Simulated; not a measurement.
Timings for Sn24H30: PBE, MP2 and more

Sn24H30 has 54 atoms, and is taken here as neutral and with spin multiplicity 1. A run at the MP2/def2-SVP level (774 basis functions) finished in 16 s, on one NVIDIA H100 GPU and 11 threads of an AMD EPYC 7R13 (Zen 3), building on an earlier run. Every run below took under a minute.

Neighbour distances: Sn–Sn 2.82 to 2.84 Å, Sn–H 1.74 to 1.75 Å. Single points, run with an electronic-structure code. Settings: no search from other starts; core potential; started from an earlier run. Each one ran with one NVIDIA H100 GPU and 11 threads of an AMD EPYC 7R13 (Zen 3).

Method      Basis                       Energy (hartree)  Correlation energy (hartree)  HOMO–LUMO gap (eV)  Wall time  Notes
PBE-D4      def2-TZVP (1380 functions)  −5161.93291       –                             2.68                10 s       density fitting
r²SCAN-D4   def2-TZVP (1380 functions)  −5163.90175       –                             3.03                14 s       density fitting; also forces
PBE0-D4     def2-TZVP (1380 functions)  −5162.19735       –                             4.12                15 s       density fitting
r²SCANh-D4  def2-TZVP (1380 functions)  −5163.64286       –                             3.53                22 s       density fitting; also forces
MP2         def2-SVP (774 functions)    −5140.95964       −2.68444                      –                   16 s       96 frozen orbitals

No ratio to PBE-D4/def2-TZVP is drawn for the higher levels, because of different settings or a start from an earlier run.

The MP2/def2-SVP run was launched with:
    dft run in.yaml --threads 11 --pin off --events-out ev --progress --plain --max-ram 174080MiB --backend cuda --devices 0, --max-vram 75GiB

Each time is the wall time of a single run on a host shared with other jobs, which makes it rough. The times of the program are those of a development build of December 2026. Results belong to these settings; their convergence is not shown here.
